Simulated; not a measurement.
# CHAlSi: results and run times by method

CHAlSi has 4 atoms, and is taken here as neutral and with spin multiplicity 1. A run at the CCSD(T)/def2-TZVPP level (129 basis functions) took 9.0 s, on 2 threads of an Arm Neoverse V1. Every run below took under ten seconds.

Neighbour distances: Si–C 1.64 Å, Al–C 1.94 Å, Si–H 1.49 Å. Single points, run with an electronic-structure code. Settings: def2-TZVPP (129 functions). Each run used 2 threads of an Arm Neoverse V1.
- PBE-D4: 1.2 s; energy −570.17819 hartree
- r²SCAN-D4: 3.2 s; energy −570.42085 hartree
- B3LYP-D4: 2.3 s; energy −570.55169 hartree
- PBE0-D4: 1.8 s; energy −570.21553 hartree, HOMO–LUMO gap 3.48 eV
- ωB97M-V: 6.5 s; energy −570.45144 hartree
- CCSD(T) (11 frozen orbitals): 9.0 s; energy −569.53690 hartree, correlation energy −0.37845 hartree

On like hardware and at like settings, r²SCAN-D4 took about 2.6 times as long as PBE-D4, ωB97M-V about 5.4 times and CCSD(T) about 7.5 times.

The CCSD(T) run was launched with `dft run in.yaml --threads 2 --pin off --events-out ev --progress --plain --max-ram 4352MiB`.

Times are wall-clock times, each measured once on a host shared with other jobs, which makes it rough. The program was a development build of December 2026, and later builds may differ in speed. Unless noted, its times include a search for a lower state from other starts. Results belong to these settings; their convergence is not shown here.
